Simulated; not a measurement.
# What PBE and CCSD(T) cost for CH9BSSi2

CH9BSSi2 has 14 atoms, and is taken here as neutral and with spin multiplicity 1. A run at the CCSD(T)/def2-TZVPP level (314 basis functions) needed 7.2 min, on 4 threads of an Intel Xeon Platinum 8488C (Sapphire Rapids).

Neighbour distances include: Si–S 2.27 Å, Si–Si 2.33 Å, B–S 2.04 Å, Si–C 1.87 Å. Single points, computed with an electronic-structure code. Each run used 4 threads of an Intel Xeon Platinum 8488C (Sapphire Rapids).

| Method | Basis | Energy (hartree) | Correlation energy (hartree) | HOMO–LUMO gap (eV) | Dipole (D) | Wall time | Notes |
| --- | --- | --- | --- | --- | --- | --- | --- |
| PBE-D4 | def2-TZVPP (314 functions) | −1045.04664 | – | 4.20 | 2.05 | 3.6 s | also forces |
| r²SCAN-D4 | def2-TZVPP (314 functions) | −1045.49299 | – | 4.60 | 2.07 | 5.5 s | also forces |
| PBE0-D4 | def2-TZVPP (314 functions) | −1045.15406 | – | 6.04 | – | 4.1 s |  |
| ωB97M-V | def2-TZVPP (314 functions) | −1045.49036 | – | 9.85 | 2.15 | 12 s | also forces |
| ωB97X-V | def2-TZVPP (314 functions) | −1045.44459 | – | 10.23 | – | 8.5 s |  |
| B2PLYP | def2-TZVPP (314 functions) | −1045.16583 | – | – | – | 6.5 s | 17 frozen orbitals |
| MP2 | def2-QZVPP (594 functions) | −1044.05344 | −0.78229 | – | – | 51 s | 17 frozen orbitals |
| CCSD(T) | def2-TZVPP (314 functions) | −1044.07975 | −0.84041 | – | – | 7.2 min | 17 frozen orbitals |

At the same numerical settings on the same kind of machine, r²SCAN-D4/def2-TZVPP took about 1.5 times as long as PBE-D4/def2-TZVPP, and ωB97M-V/def2-TZVPP about 3.2 times. No ratio to PBE-D4/def2-TZVPP is drawn for the other higher levels, since the runs differ in settings.

The CCSD(T)/def2-TZVPP run was launched with `dft run in.yaml --threads 4 --pin off --events-out ev --progress --plain --max-ram 10444MiB`.

Each time is the wall time of a single run on a shared host, where other jobs can slow it. The times of the program are those of a development build of December 2026. Unless noted, its times include a search for a lower state from other starts. The results hold for the settings shown, and need not be converged.
